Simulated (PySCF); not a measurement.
# Timings for C2H2N2O3S2: HCTH407 and PBE0

C2H2N2O3S2 (SMILES O=S(=O)(O)c1ncsn1) has 11 atoms, and is taken here as neutral and with spin multiplicity 1. An NMR calculation at the PBE0/pcSseg-1 level (177 basis functions) needed 21 s in PySCF, on 1 thread of an Arm Neoverse V2.

Neighbour distances include: S–O 1.42 to 1.60 Å, N–S 1.63 Å, C–S 1.73 to 1.79 Å, C–N 1.30 to 1.34 Å. NMR calculations, run with PySCF 2.14.0 (with in-house routines). Settings: pcSseg-1 (177 functions); density fitting. Each one ran with 1 thread of an Arm Neoverse V2.

| Method | Mean C shielding (ppm) | Mean H shielding (ppm) | HOMO–LUMO gap (eV) | Wall time | Notes |
| --- | --- | --- | --- | --- | --- |
| HCTH407 | 14.5 | 24.16 | 4.44 | 26 s |  |
| PBE0 | 8.8 | 24.02 | 6.58 | 21 s | also field gradients |

No ratio is drawn from the two times, since the runs differ in settings.

Each time is the wall time of a single run on a host shared with other jobs, which makes it rough. Results belong to these settings; their convergence is not shown here.
